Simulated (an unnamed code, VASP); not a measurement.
# What PBE and G₀W₀@PBE cost for Ag2BrCl

The system is a crystal of composition Ag2BrCl. A run at the G₀W₀@PBE level (4 atoms, 2×2×2 k mesh) needed 5.0 min in VASP, with 1 MPI rank on an AMD EPYC (Zen 5).

Cell: 4 atoms, space group R-3m, edges of 6.917 Å, angles of 33.7°, 22.75 Å³ per atom. Single points, run with VASP 6.6.1. Settings: no spin polarisation.

| Method | Basis | k mesh | Gap (eV) | Pressure (GPa) | Largest force (eV/Å) | Wall time | Hardware | Notes |
| --- | --- | --- | --- | --- | --- | --- | --- | --- |
| PBE | PAW (Ag, Br, Cl), 500 eV | 4×4×4 | 0.73 | 1.4 | 0.027 | 73 s | 1 MPI rank, AMD EPYC (Zen 5) | also forces and stress |
| r²SCAN | PAW (Ag, Br, Cl), 550 eV | 4×4×4 | 1.27 | 0.0 | 0.005 | 4.7 min | 1 MPI rank, AMD EPYC (Zen 5) | also forces and stress |
| G₀W₀@PBE | PAW (Ag_GW, Br_GW, Cl_GW), 500 eV | 2×2×2 | 1.81 | – | – | 5.0 min | 1 MPI rank, AMD EPYC (Zen 5) | 139 bands; screening to 200 eV; PRECFOCK = Fast |
| G₀W₀@PBEsol | PAW (Ag_GW, Br_GW, Cl_GW), 500 eV | 4×4×4 | 1.94 | – | – | 59 min | 1 MPI rank, AMD EPYC (Zen 5) | 256 bands; screening to 100 eV; PRECFOCK = Fast |
| G₀W₀@r²SCAN | PAW (Ag_GW, Br_GW, Cl_GW), 500 eV | 2×2×2 | 2.11 | – | – | 6.4 min | 1 MPI rank, Intel Xeon | 70 bands; screening to 60 eV; PRECFOCK = Fast |

No ratio to PBE is drawn for the higher levels, since the runs differ in hardware or settings. The 1.81 eV of G₀W₀@PBE is a quasiparticle gap; its starting point has 0.66 eV. The time of r²SCAN includes a first step with PBE, which took 62 s. Of the 6.4 min for G₀W₀@r²SCAN, the GW step itself took 54 s.

The cell is the same as above. Single points with forces and stress, run with the unnamed code. Settings: no spin polarisation.

| Method | Basis | k mesh | Gap (eV) | Pressure (GPa) | Largest force (eV/Å) | Notes |
| --- | --- | --- | --- | --- | --- | --- |
| PBE | PAW, 420 eV | 6×6×6 | 0.74 | 1.4 | 0.032 | also fields on a grid |
| r²SCAN | PAW, 500 eV | 6×6×6 | 1.32 | 0.0 | 0.004 |  |
| HSE06 | PAW, 420 eV | 4×4×4 | 2.14 | 1.2 | 0.032 | also fields on a grid |

No ratio to PBE is drawn for r²SCAN or HSE06, since the runs differ in hardware or settings.

Starting cell: 4 atoms, space group R-3m, edges of 4.006, 4.006 and 6.938 Å, angles of 73.2°, 73.2° and 60°, 22.72 Å³ per atom. Relaxations of cell and atoms, computed with the unnamed code. Further output: fields on a grid. Settings: no spin polarisation. Each run used 4 threads of an Intel Xeon 6975P-C (Granite Rapids).

| Method | Basis | k mesh | Relaxed volume (Å³/atom) | Gap (eV) |
| --- | --- | --- | --- | --- |
| PBEsol | PAW, 420 eV | 12×12×10 | 21.51 | 0.55 |
| r²SCAN | PAW, 500 eV | 9×9×8 | 22.74 | 1.32 |

Each step of the G₀W₀@PBE run was launched with `mpirun -np 1 vasp_std > vasp.out`.

Each time is the wall time of a single run on a host shared with other jobs, which makes it rough. The unnamed code was a development build of December 2026. Gaps are read on the k mesh, which can miss the band edges. The 2×2×2 mesh is coarse, and a denser one would cost more. Results belong to these settings; their convergence is not shown here.
